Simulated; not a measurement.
C11H22Se: results and run times by method

C11H22Se (SMILES C=CCCCCCCCCC[SeH]) has 34 atoms, and is taken here as neutral and with spin multiplicity 1. A run at the MP2/def2-SVP level (296 basis functions) took 16 s, on 4 threads of an Arm Neoverse V1, building on an earlier run. Every run below took under a minute.

Neighbour distances: C–Se 1.98 Å, C–C 1.34 to 1.54 Å, Se–H 1.49 Å, C–H 1.10 to 1.11 Å. Single points, run with an electronic-structure code. Settings: no search from other starts. Hardware for each run: 4 threads of an Arm Neoverse V1.

Method     Basis                      Energy (hartree)  Correlation energy (hartree)  HOMO–LUMO gap (eV)  Dipole (D)  Wall time  Notes
PBE-D4     def2-SVP (296 functions)   −2832.40124       –                             4.53                –           6.0 s      started from an earlier run
r²SCAN-D4  def2-TZVP (521 functions)  −2833.82328       –                             5.00                1.73        26 s       started from an earlier run; also forces
HF         6-31G (170 functions)      −2828.63338       –                             12.96               –           3.0 s
B3LYP-D4   6-31G (170 functions)      −2833.56771       –                             6.35                –           5.5 s
PBE0-D4    def2-SVP (296 functions)   −2832.56374       –                             6.71                –           14 s       started from an earlier run
MP2        def2-SVP (296 functions)   −2830.37659       −1.80018                      –                   –           16 s       20 frozen orbitals; started from an earlier run

With matching settings and hardware, B3LYP-D4/6-31G took about 1.9 times as long as HF/6-31G. No ratio to HF/6-31G is drawn for PBE0-D4/def2-SVP or MP2/def2-SVP, since the runs differ in settings.

The MP2/def2-SVP run was launched with:
    dft run in.yaml --threads 4 --pin off --events-out ev --progress --plain --max-ram 6963MiB

Each time is the wall time of a single run on a shared host, where other jobs can slow it. The program was a development build of December 2026, and later builds may differ in speed. Results belong to these settings; their convergence is not shown here.
